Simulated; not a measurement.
# What PBEsol and HSE06 cost for GaSi23O47

The system is a supercell of composition GaSi23O47 with a charge of +2 per cell. A run at the HSE06 level (71 atoms, 1×1×1 shifted k mesh) finished in 28 s, on one NVIDIA GB200 GPU and 8 threads of an Arm Neoverse V2. Every run below took under a minute.

Cell: 71 atoms, edges of 9.902, 9.902 and 10.886 Å, angles of 90°, 90° and 120°, 13.02 Å³ per atom. Single point with forces, populations and analysis of states, run with an electronic-structure code. Settings: plane waves to 420 eV with PAW; a 1×1×1 shifted k mesh; spin-polarised; symmetry off. HSE06 took 28 s on one NVIDIA GB200 GPU and 8 threads of an Arm Neoverse V2. Result: gap 0.34 eV, largest force 0.805 eV/Å, net moment 1.00 μB.

At one k point in this cell, the results of HSE06 may be off. The forces show that the atoms are well away from equilibrium.

Starting cell: 71 atoms, edges of 9.902, 9.902 and 10.886 Å, angles of 90°, 90° and 120°, 13.02 Å³ per atom. Its atoms' positions may differ from those above. Relaxation of the atoms, computed with an electronic-structure code. Further output: populations. Settings: plane waves to 420 eV with PAW; a 1×1×1 shifted k mesh; spin-polarised; symmetry off. PBEsol took 35 s on one NVIDIA GB300 GPU and 8 threads of an Arm Neoverse V2. Result: gap 0.08 eV, net moment 1.00 μB.

The HSE06 run was launched with `dft run in.yaml --threads 8 --pin off --max-ram 118750MiB --runs-dir r --events-out ev --progress --plain --backend cuda --devices 0, --max-vram 170GiB`.

Each time is the wall time of a single run on a shared host, where other jobs can slow it. Other jobs may have used the GPU too. The times of the program are those of a development build of December 2026. With spin, its times can include a search for a lower state. Gaps lie between the cell's highest filled and lowest empty level on the k mesh. The 1×1×1 mesh is coarse, and a denser one would cost more. Results belong to these settings; their convergence is not shown here.
